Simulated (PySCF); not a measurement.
# How long does PBE0 take for C5H9F3Ge?

C5H9F3Ge (SMILES C=C([CH2][GeH3])CC(F)(F)F) has 18 atoms, and is taken here as neutral and with spin multiplicity 1. An NMR calculation at the PBE0/pcSseg-1 level (222 basis functions) took 54 s in PySCF, on 1 thread of an Arm Neoverse V1.

Neighbour distances include: Ge–C 1.97 Å, C–F 1.33 to 1.34 Å, C–C 1.34 to 1.51 Å, Ge–H 1.54 Å. NMR calculations, computed with PySCF 2.14.0 (with in-house routines). Settings: pcSseg-1 (222 functions); density fitting. Hardware for each run: 1 thread of an Arm Neoverse V1.

| Method | Mean C shielding (ppm) | Mean H shielding (ppm) | HOMO–LUMO gap (eV) | Wall time | Notes |
| --- | --- | --- | --- | --- | --- |
| PBE | 85.3 | 27.65 | 4.96 | 63 s |  |
| PBE0 | 90.7 | 27.67 | 7.02 | 54 s | continuum solvent, chloroform; also field gradients |

No cost ratio is given, since the runs differ in settings.

Each time is the wall time of a single run on a shared host, where other jobs can slow it. Results belong to these settings; their convergence is not shown here.
